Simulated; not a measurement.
# LiPH2: results and run times by method

LiPH2 has 4 atoms, and is taken here with a charge of +1 and with spin multiplicity 2. A run at the CCSD(T)/def2-QZVPP level (165 basis functions) finished in 7.5 s, on 4 threads of an Arm Neoverse V1. Every run below took under a minute.

Neighbour distances: P–H 1.42 to 1.43 Å. No bond of normal length joins PH2 and Li, which come within 3.07 Å. Single points, run with an electronic-structure code.

| Method | Basis | Energy (hartree) | Correlation energy (hartree) | Wall time | Hardware | Notes |
| --- | --- | --- | --- | --- | --- | --- |
| LDA | 6-31G (26 functions) | −348.32342 | – | 0.30 s | 1 thread, Intel Xeon Platinum 8488C (Sapphire Rapids) | unrestricted |
| PBE | 6-31G (26 functions) | −349.57206 | – | 0.57 s | 1 thread, Intel Xeon Platinum 8488C (Sapphire Rapids) | unrestricted |
| r²SCAN | 6-31G (26 functions) | −349.73233 | – | 1.3 s | 1 thread, Intel Xeon Platinum 8488C (Sapphire Rapids) | unrestricted; also forces |
| HF | 6-31G (26 functions) | −349.07160 | – | 0.15 s | 1 thread, Intel Xeon Platinum 8488C (Sapphire Rapids) | unrestricted |
| B3LYP | 6-31G (26 functions) | −349.78755 | – | 0.69 s | 1 thread, Intel Xeon Platinum 8488C (Sapphire Rapids) | unrestricted |
| PBE0 | 6-31G (26 functions) | −349.60841 | – | 0.87 s | 1 thread, Intel Xeon Platinum 8488C (Sapphire Rapids) | unrestricted; also forces |
| ωB97M-V | 6-31G (26 functions) | −349.72195 | – | 3.1 s | 1 thread, Intel Xeon Platinum 8488C (Sapphire Rapids) | unrestricted; also forces |
| B2PLYP | 6-31G (26 functions) | −349.58637 | – | 0.78 s | 1 thread, Intel Xeon Platinum 8488C (Sapphire Rapids) | 6 frozen orbitals; unrestricted |
| MP2 | 6-31G (26 functions) | −349.11935 | −0.04983 | 0.18 s | 1 thread, Intel Xeon Platinum 8488C (Sapphire Rapids) | 6 frozen orbitals; restricted open-shell |
| RPA@PBE | 6-31G (26 functions) | −349.17450 | −0.10978 | 0.63 s | 1 thread, Intel Xeon Platinum 8488C (Sapphire Rapids) | 6 frozen orbitals; unrestricted |
| CCSD(T) | 6-31G (26 functions) | −349.13804 | −0.06644 | 0.57 s | 1 thread, Intel Xeon Platinum 8488C (Sapphire Rapids) | 6 frozen orbitals; unrestricted; also forces |
| CCSD(T) | def2-QZVPP (165 functions) | −349.32846 | −0.17832 | 7.5 s | 4 threads, Arm Neoverse V1 | 6 frozen orbitals; unrestricted |
| CCSDT(Q) | 6-31G (26 functions) | −349.13827 | −0.06667 | 1.6 s | 1 thread, Intel Xeon Platinum 8488C (Sapphire Rapids) | 6 frozen orbitals; unrestricted |
| CCSDTQ | 6-31G (26 functions) | −349.13828 | −0.06668 | 15 s | 1 thread, Intel Xeon Platinum 8488C (Sapphire Rapids) | 6 frozen orbitals; unrestricted |
| full CI | 6-31G (26 functions) | −349.13828 | – | 11 s | 1 thread, Intel Xeon Platinum 8488C (Sapphire Rapids) | 6 frozen orbitals; restricted open-shell |

No ratio to PBE/6-31G is drawn for the higher levels, because of different hardware or settings or searches for a lower state. CCSDTQ/6-31G lies 0.24 millihartree below CCSD(T)/6-31G.

The CCSD(T)/def2-QZVPP run was launched with `dft run in.yaml --threads 4 --pin off --events-out ev --progress --plain --max-ram 9574MiB`.

Times are wall-clock times, each measured once on a shared host, where other jobs can slow it. The program was a development build of December 2026, and later builds may differ in speed. Unless noted, its times include a search for a lower state from other starts. Results belong to these settings; their convergence is not shown here.
